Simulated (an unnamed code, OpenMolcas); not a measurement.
Timings for CH3AlF2O: PBE, CCSD(T) and more

CH3AlF2O has 8 atoms, and is taken here with a charge of +1 and with spin multiplicity 2. A run at the CCSD(T)/def2-SVP level (89 basis functions) needed 16 s in the unnamed code, on 1 thread of an AMD EPYC 9R45 (Zen 5).

Neighbour distances: Al–F 1.62 to 1.63 Å, Al–O 1.85 Å, C–O 1.33 Å, C–H 1.10 to 1.14 Å. Single points, computed with the unnamed code. Settings: def2-SVP (89 functions); unrestricted. Hardware for each run: 1 thread of an AMD EPYC 9R45 (Zen 5).

Method   Energy (hartree)  Correlation energy (hartree)  Wall time  Notes
PBE      −556.27333        –                             2.9 s
r²SCAN   −556.56259        –                             4.2 s
HF       −554.78156        –                             1.6 s
B3LYP    −556.75049        –                             2.2 s
ωB97M-V  −556.61904        –                             9.3 s
MP2      −555.50217        −0.72061                      1.4 s      9 frozen orbitals
CCSD(T)  −555.54991        −0.76834                      16 s       9 frozen orbitals

No ratio to PBE is drawn for the higher levels, because of different settings or searches for a lower state. MP2 gives 94 % of the correlation energy of CCSD(T).

Another geometry was used too. Neighbour distances: Al–F 1.63 to 1.64 Å, Al–O 1.66 Å, C–O 1.40 Å, C–H 1.09 to 1.10 Å. Single points, run with OpenMolcas 26.06. Settings: 6-31G* (80 functions). Hardware for each run: 1 thread of an Intel Xeon 6975P-C (Granite Rapids).

Method   Energy (hartree)  Notes
PBE      −556.54198        unrestricted
r²SCAN   −556.83010        unrestricted
HF       −555.07388        unrestricted
PBE0     −556.56509        unrestricted
CCSD(T)  −555.77699        9 frozen orbitals; restricted open-shell

The CCSD(T)/def2-SVP run was launched with:
    dft run molecule.yaml --threads 1 --pin off --max-ram 3480MiB --events-out events.jsonl --progress --plain --runs-dir runs

Times are wall-clock times, each measured once on a shared host, where other jobs can slow it. The times of the unnamed code are those of a development build of December 2026. Unless noted, its times include a search for a lower state from other starts. The results hold for the settings shown, and need not be converged.
